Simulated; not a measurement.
# The cost of calculations on SiNH5O2

SiNH5O2 has 9 atoms, and is taken here with a charge of −1 and with spin multiplicity 2. A run at the PBE0/def2-TZVPD level (205 basis functions) took 6.3 s, on 2 threads of an Arm Neoverse V2. Every run below took under a minute.

Neighbour distances include: Si–O 1.64 Å, Si–N 1.71 Å, Si–H 1.47 Å, O–H 0.96 Å. Single point, computed with an electronic-structure code. Settings: aug-cc-pVDZ (141 functions); unrestricted. revPBE0 took 49 s on 2 threads of an AMD EPYC 7R13 (Zen 3). Result: energy −497.67700 hartree.

Another geometry was used too. Neighbour distances include: Si–O 1.66 to 1.67 Å, Si–N 1.72 Å, Si–H 1.48 Å, O–H 0.97 Å. Single point, run with an electronic-structure code. Settings: def2-TZVPD (205 functions); unrestricted; no search from other starts. PBE0 took 6.3 s on 2 threads of an Arm Neoverse V2. Result: energy −497.56356 hartree.

The PBE0/def2-TZVPD run was launched with `dft run input.yaml --threads 2 --pin off --max-ram 4350MiB --events-out events.jsonl --progress --plain --runs-dir runs`.

Times are wall-clock times, each measured once on a shared host, where other jobs can slow it. The times of the program are those of a development build of December 2026. Unless noted, its times include a search for a lower state from other starts. Results belong to these settings; their convergence is not shown here.
